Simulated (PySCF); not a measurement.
# GeSiH2F4: results and run times by method

GeSiH2F4 (SMILES F[SiH2][Ge]([F])([F])[F]) has 8 atoms, and is taken here as neutral and with spin multiplicity 1. An NMR calculation at the B3LYP/pcSseg-2 level (278 basis functions) needed 34 s in PySCF, on 1 thread of an Arm Neoverse V1. Every run below took under a minute.

Neighbour distances: Ge–Si 2.39 Å, Ge–F 1.72 to 1.73 Å, Si–F 1.62 Å, Si–H 1.48 Å. NMR calculations, computed with PySCF 2.14.0 (with in-house routines). Settings: pcSseg-2 (278 functions); density fitting. Each one ran with 1 thread of an Arm Neoverse V1.
- B97-D: 43 s; mean H shielding 25.70 ppm, HOMO–LUMO gap 5.97 eV
- PBE: 42 s; mean H shielding 25.24 ppm, HOMO–LUMO gap 5.77 eV
- B3LYP: 34 s; mean H shielding 25.73 ppm, HOMO–LUMO gap 7.61 eV
- PBE0: 33 s; mean H shielding 25.52 ppm, HOMO–LUMO gap 8.02 eV
- ωB97X-D: 48 s; mean H shielding 25.72 ppm, HOMO–LUMO gap 11.66 eV

At the same numerical settings on the same kind of machine, PBE0 took about 0.78 times as long as PBE. A ratio under one can come from fewer iterations or a quieter host.

Times are wall-clock times, each measured once on a shared host, where other jobs can slow it. Results belong to these settings; their convergence is not shown here.
